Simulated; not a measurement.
# Timings for C2H8AlB: LDA, CCSD(T) and more

C2H8AlB (SMILES B[CH2][AlH][CH3]) has 12 atoms, and is taken here as neutral and with spin multiplicity 1. A run at the CCSD(T)/def2-TZVPP level (247 basis functions) finished in 2.2 min, on 2 threads of an AMD EPYC 9R45 (Zen 5). Every run below took under five minutes.

Neighbour distances include: Al–C 1.95 to 1.99 Å, B–C 1.51 Å, Al–H 1.59 Å, C–H 1.09 to 1.10 Å. Single points, computed with an electronic-structure code. Hardware for each run: 2 threads of an AMD EPYC 9R45 (Zen 5).

| Method | Basis | Energy (hartree) | Correlation energy (hartree) | HOMO–LUMO gap (eV) | Dipole (D) | Wall time | Notes |
| --- | --- | --- | --- | --- | --- | --- | --- |
| LDA | def2-TZVPP (247 functions) | −346.19934 | – | 4.21 | – | 0.75 s |  |
| revPBE-D4 | def2-TZVPP (247 functions) | −348.27393 | – | 4.38 | – | 1.1 s |  |
| B97M-V | def2-TZVPP (247 functions) | −348.30013 | – | 4.82 | – | 4.5 s |  |
| r²SCAN-D4 | def2-TZVPP (247 functions) | −348.24235 | – | 4.85 | 1.57 | 2.3 s | also forces |
| HSE06-D4 | def2-TZVPP (247 functions) | −348.07463 | – | 5.55 | – | 1.7 s |  |
| PBE0-D4 | def2-TZVPP (247 functions) | −348.08874 | – | 6.32 | – | 1.5 s |  |
| r²SCANh-D4 | def2-TZVPP (247 functions) | −348.23811 | – | 5.57 | – | 2.4 s |  |
| B2PLYP | def2-TZVPP (247 functions) | −348.11366 | – | – | – | 2.8 s | 8 frozen orbitals |
| MP2 | def2-QZVPP (481 functions) | −347.62324 | −0.57770 | – | – | 11 s | 8 frozen orbitals |
| RPA@PBE | def2-TZVPP (247 functions) | −347.97578 | −0.98278 | – | – | 3.0 s | 8 frozen orbitals |
| CCSD(T) | def2-TZVPP (247 functions) | −347.65038 | −0.61722 | – | – | 2.2 min | 8 frozen orbitals |

At the same numerical settings on the same kind of machine, B2PLYP/def2-TZVPP took about 2.5 times as long as revPBE-D4/def2-TZVPP, RPA@PBE/def2-TZVPP about 2.7 times and CCSD(T)/def2-TZVPP about 120 times. No ratio to revPBE-D4/def2-TZVPP is drawn for r²SCAN-D4/def2-TZVPP or MP2/def2-QZVPP, since the runs differ in settings.

The CCSD(T)/def2-TZVPP run was launched with `dft run in.yaml --threads 2 --pin off --events-out ev --progress --plain --max-ram 4352MiB`.

Times are wall-clock times, each measured once on a host shared with other jobs, which makes it rough. The program was a development build of December 2026, and later builds may differ in speed. Unless noted, its times include a search for a lower state from other starts. The results hold for the settings shown, and need not be converged.
